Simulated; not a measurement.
# How long does PBE0 take for Sn14H18Cl2?

Sn14H18Cl2 has 34 atoms, and is taken here as neutral and with spin multiplicity 3, which need not be its ground state. A run at the PBE0-D4/def2-SVP level (490 basis functions) finished in 29 s, on one NVIDIA H100 GPU and 2 threads of an AMD EPYC 7R13 (Zen 3). Every run below took under a minute.

Neighbour distances: Sn–Sn 2.80 to 2.81 Å, Sn–Cl 2.40 Å, Sn–H 1.72 to 1.73 Å. Single points, computed with an electronic-structure code. Settings: def2-SVP (490 functions); unrestricted; no search from other starts; density fitting; core potential. Each run used one NVIDIA H100 GPU and 2 threads of an AMD EPYC 7R13 (Zen 3).
- PBE-D4 (started from an earlier run): 13 s; energy −3930.98597 hartree
- PBE0-D4: 29 s; energy −3931.21055 hartree

No cost ratio is given, since the runs differ in settings.

The PBE0-D4 run was launched with `dft run in.yaml --threads 2 --pin off --events-out ev --progress --plain --max-ram 32768MiB --backend cuda --devices 0, --max-vram 18GiB`.

Each time is the wall time of a single run on a host shared with other jobs, which makes it rough. Other jobs may have used the GPU too. The times of the program are those of a development build of December 2026. Results belong to these settings; their convergence is not shown here.
